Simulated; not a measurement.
# Timings for CHClN: PBE, CCSD(T) and more

CHClN (SMILES C#N.[Cl-]) has 4 atoms, and is taken here with a charge of −1 and with spin multiplicity 1. A run at the CCSD(T)/def2-TZVPPD level (142 basis functions) took 5.0 s, on 2 threads of an Intel Xeon 6975P-C (Granite Rapids).

Neighbour distances: C–N 1.15 Å, C–H 1.13 Å. No bond of normal length joins Cl and CHN, which come within 2.01 Å. Single points, run with an electronic-structure code. Each run used 2 threads of an Intel Xeon 6975P-C (Granite Rapids).

| Method | Basis | Energy (hartree) | Correlation energy (hartree) | HOMO–LUMO gap (eV) | Wall time | Notes |
| --- | --- | --- | --- | --- | --- | --- |
| PBE-D4 | def2-TZVPPD (142 functions) | −553.47992 | – | – | 0.50 s |  |
| revPBE-D4 | def2-TZVPPD (142 functions) | −553.67789 | – | – | 0.55 s |  |
| B97M-V | def2-TZVPPD (142 functions) | −553.64833 | – | – | 1.9 s |  |
| r²SCAN-D4 | def2-TZVPPD (142 functions) | −553.69223 | – | – | 0.95 s |  |
| HF | STO-3G (20 functions) | −546.20004 | – | – | 0.05 s |  |
| B3LYP-D4 | def2-TZVPPD (142 functions) | −553.80485 | – | – | 0.80 s |  |
| HSE06-D4 | def2-TZVPPD (142 functions) | −553.50064 | – | – | 0.85 s |  |
| PBE0-D4 | def2-TZVPPD (142 functions) | −553.51347 | – | 6.62 | 0.70 s |  |
| B2PLYP | def2-TZVPPD (142 functions) | −553.58218 | – | – | 1.2 s | 7 frozen orbitals |
| MP2 | def2-QZVPPD (238 functions) | −553.11797 | −0.59544 | – | 2.9 s | 7 frozen orbitals |
| CCSD(T) | def2-TZVPPD (142 functions) | −553.10692 | −0.60000 | – | 5.0 s | 7 frozen orbitals |

At the same numerical settings on the same kind of machine, B2PLYP/def2-TZVPPD took about 0.63 times as long as B97M-V/def2-TZVPPD, and CCSD(T)/def2-TZVPPD about 2.6 times. A ratio under one can come from fewer iterations or a quieter host. No ratio to B97M-V/def2-TZVPPD is drawn for the other higher levels, because of different settings or a very short run.

The CCSD(T)/def2-TZVPPD run was launched with `dft run in.yaml --threads 2 --pin off --events-out ev --progress --plain --max-ram 5222MiB`.

Each time is the wall time of a single run on a host shared with other jobs, which makes it rough. The times of the program are those of a development build of December 2026. Unless noted, its times include a search for a lower state from other starts. The results hold for the settings shown, and need not be converged.
